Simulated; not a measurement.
# How long does HSE06 take for GeSi15C16?

The system is a periodic cell of composition GeSi15C16. A run at the HSE06+SOC level (64 atoms, 1×1×1 k mesh) finished in 13 min, on 7 threads of an Arm Neoverse V2.

Cell: 64 atoms, space group Cmc2_1, edges of 8.739 Å, angles of 90°, 10.43 Å³ per atom. Single point with forces, populations and analysis of states, run with an electronic-structure code. Settings: plane waves to 420 eV with PAW; a 1×1×1 k mesh; noncollinear spin. HSE06+SOC took 13 min on 7 threads of an Arm Neoverse V2. Result: largest force 0.105 eV/Å.

At one k point in this cell, the results of HSE06+SOC may be off.

Starting cell: 64 atoms, edges of 8.739 Å, angles of 90°, 10.43 Å³ per atom. Relaxation of the atoms and part of the cell, run with an electronic-structure code. Further output: populations. Settings: plane waves to 420 eV with PAW; a 1×1×1 shifted k mesh; no spin polarisation; symmetry off. PBEsol took 27 s on 7 threads of an Arm Neoverse V2. Result: relaxed volume 10.43 Å³/atom, gap 2.37 eV.

The HSE06+SOC run was launched with `dft run in.yaml --threads 7 --pin off --max-ram 13300MiB --runs-dir r --events-out ev --progress --plain`.

Times are wall-clock times, each measured once on a shared host, where other jobs can slow it. The program was a development build of December 2026, and later builds may differ in speed. With spin, its times can include a search for a lower state. Gaps are read on the k mesh, which can miss the band edges. The 1×1×1 mesh is coarse, and a denser one would cost more. Results belong to these settings; their convergence is not shown here.
